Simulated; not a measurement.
# MgSnH2O2Cl2: results and run times by method

MgSnH2O2Cl2 has 8 atoms, and is taken here as neutral and with spin multiplicity 1. A run at the r²SCAN-D4/def2-SVP level (118 basis functions) took 1.6 s, on 2 threads of an Intel Xeon Platinum 8581C (Emerald Rapids). Every run below took under ten seconds.

Neighbour distances include: Sn–Cl 2.35 to 2.54 Å, Mg–Sn 3.25 Å, Sn–O 2.34 Å, Mg–Cl 2.26 Å. Single points, computed with an electronic-structure code. Hardware for each run: 2 threads of an Intel Xeon Platinum 8581C (Emerald Rapids).

| Method | Basis | Energy (hartree) | Wall time | Notes |
| --- | --- | --- | --- | --- |
| r²SCAN-D4 | def2-SVP (118 functions) | −1486.13566 | 1.6 s | no search from other starts; core potential |
| HF | STO-3G (66 functions) | −7218.69157 | 0.62 s |  |

No ratio is drawn from the two times, since the runs differ in settings.

The r²SCAN-D4/def2-SVP run was launched with `dft run input.yaml --threads 2 --pin off --max-ram 4350MiB --events-out events.jsonl --progress --plain --runs-dir runs`.

Each time is the wall time of a single run on a shared host, where other jobs can slow it. The times of the program are those of a development build of December 2026. Unless noted, its times include a search for a lower state from other starts. Results belong to these settings; their convergence is not shown here.
